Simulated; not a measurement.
How long does CCSDT(Q) take for CHGaS?

CHGaS has 4 atoms, and is taken here with a charge of +1 and with spin multiplicity 2. A run at the CCSDT(Q)/cc-pVDZ level (64 basis functions) took 2.7 min, on 1 thread of an Arm Neoverse V1. Every run below took under five minutes.

Neighbour distances: Ga–S 2.56 Å, Ga–C 2.10 Å, C–S 1.63 Å, C–H 1.09 Å. Single points, run with an electronic-structure code. Settings: cc-pVDZ (64 functions). Each run used 1 thread of an Arm Neoverse V1.

Method         Energy (hartree)  Correlation energy (hartree)  Wall time  Notes
PBE            −2360.87169       –                             8.0 s      unrestricted
B97M-V         −2360.90475       –                             32 s       unrestricted
r²SCAN         −2361.31059       –                             22 s       unrestricted; also forces
HF             −2358.88361       –                             7.5 s      unrestricted
B3LYP          −2361.44465       –                             11 s       unrestricted
BHLYP          −2361.32303       –                             7.0 s      unrestricted
PBE0           −2360.93568       –                             12 s       unrestricted; also forces
B2PLYP         −2360.78489       –                             12 s       20 frozen orbitals; unrestricted
MP2            −2359.16326       −0.27965                      16 s       15 frozen orbitals; unrestricted
RPA@PBE        −2359.33611       −0.50014                      14 s       20 frozen orbitals; unrestricted
MRCISD+Q(9,9)  −2359.20532       –                             41 s       frozen core; restricted open-shell
BCCD           −2359.19298       −0.30937                      71 s       20 frozen orbitals; unrestricted; also forces
CCSDT(Q)       −2359.21358       −0.32997                      2.7 min    20 frozen orbitals; unrestricted

No ratio to PBE is drawn for the higher levels, because of different settings or searches for a lower state. ⟨S²⟩ of the unrestricted determinant reaches 1.16, against 0.75 for a pure spin state. The T1 diagnostic reaches 0.095, so coupled cluster is less dependable here than usual.

The CCSDT(Q) run was launched with:
    dft run in.yaml --threads 1 --pin off --events-out ev --progress --plain --max-ram 2393MiB

Each time is the wall time of a single run on a host shared with other jobs, which makes it rough. The program was a development build of December 2026, and later builds may differ in speed. Unless noted, its times include a search for a lower state from other starts. Results belong to these settings; their convergence is not shown here.
